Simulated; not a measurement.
# Timings for Ga36N35F: PBE, HSE06 and more

The system is a supercell of composition Ga36N35F with a charge of +2 per cell. A run at the HSE06 level (72 atoms, 1×1×1 shifted k mesh) finished in 20 s, on one NVIDIA H100 GPU and 4 threads of an AMD EPYC 7R13 (Zen 3), building on an earlier run.

Cell: 72 atoms, edges of 9.656, 9.656 and 10.487 Å, angles of 90°, 90° and 120°, 11.76 Å³ per atom. Single points with forces, run with an electronic-structure code. Settings: no spin polarisation. Hardware for each run: one NVIDIA H100 GPU and 4 threads of an AMD EPYC 7R13 (Zen 3).
- PBE (plane waves to 420 eV with PAW (an earlier set); 2×2×2 shifted mesh; started from an earlier run; also populations and analysis of states): 8.7 s; gap 2.47 eV, largest force 0.035 eV/Å
- r²SCAN (plane waves to 500 eV with PAW (an earlier set); 2×2×2 shifted mesh): 13 s; gap 2.85 eV, largest force 0.103 eV/Å
- HSE06 (plane waves to 420 eV with PAW (an earlier set); 1×1×1 shifted mesh; started from an earlier run; also populations and analysis of states): 20 s; gap 4.44 eV, largest force 0.190 eV/Å

No ratio to PBE is drawn for r²SCAN or HSE06, since the runs differ in settings.

Times are wall-clock times, each measured once on a host shared with other jobs, which makes it rough. Other jobs may have used the GPU too. The times of the program are those of a development build of December 2026. Gaps lie between the cell's highest filled and lowest empty level on the k mesh. The 1×1×1 mesh is coarse, and a denser one would cost more. Results belong to these settings; their convergence is not shown here.
